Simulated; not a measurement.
# How long does r²SCAN take for C5H4FNS?

C5H4FNS (SMILES C=Cc1csc(F)n1) has 12 atoms, and is taken here as neutral and with spin multiplicity 1. A run at the r²SCAN-D4/def2-SVP level (136 basis functions) finished in 2.1 s, on 4 threads of an Arm Neoverse V1. Every run below took under ten seconds.

Neighbour distances include: C–S 1.72 to 1.75 Å, C–F 1.32 Å, C–N 1.27 to 1.37 Å, C–C 1.33 to 1.45 Å. Single points, computed with an electronic-structure code. Hardware for each run: 4 threads of an Arm Neoverse V1.

| Method | Basis | Energy (hartree) | Wall time | Notes |
| --- | --- | --- | --- | --- |
| r²SCAN-D4 | def2-SVP (136 functions) | −745.09610 | 2.1 s | no search from other starts |
| HF | STO-3G (48 functions) | −734.24833 | 0.20 s |  |

No cost ratio is given, since the runs differ in settings.

The r²SCAN-D4/def2-SVP run was launched with `dft run input.yaml --threads 4 --pin off --max-ram 7830MiB --events-out events.jsonl --progress --plain --runs-dir runs`.

Times are wall-clock times, each measured once on a host shared with other jobs, which makes it rough. The program was a development build of December 2026, and later builds may differ in speed. Unless noted, its times include a search for a lower state from other starts. Results belong to these settings; their convergence is not shown here.
